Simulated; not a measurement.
# Si51C13 at 2 levels of theory: results, times and hardware

The system is a periodic cell of composition Si51C13. A run at the HSE06 level (64 atoms, 1×1×1 shifted k mesh) took 2.6 min, on 7 threads of an Arm Neoverse V2. Every run below took under five minutes.

Cell: 64 atoms, space group P1, edges of 10.114 Å, angles of 90°, 16.17 Å³ per atom. Single points with forces, populations and analysis of states, run with an electronic-structure code. Settings: plane waves to 420 eV with PAW; a 1×1×1 shifted k mesh; no spin polarisation. Each run used 7 threads of an Arm Neoverse V2.

| Method | Gap (eV) | Largest force (eV/Å) | Wall time | Notes |
| --- | --- | --- | --- | --- |
| PBEsol | 0.12 | 25.688 | 7.7 s | also stress |
| HSE06 | 0.64 | 26.604 | 2.6 min |  |

No ratio is drawn from the two times, since the runs differ in settings. The gap is 0.52 eV wider with HSE06 than with PBEsol. The forces show that the atoms are well away from equilibrium.

The HSE06 run was launched with `dft run in.yaml --threads 7 --pin off --max-ram 26600MiB --runs-dir r --events-out ev --progress --plain`.

Times are wall-clock times, each measured once on a host shared with other jobs, which makes it rough. The program was a development build of December 2026, and later builds may differ in speed. Gaps are read on the k mesh, which can miss the band edges. The results hold for the settings shown, and need not be converged.
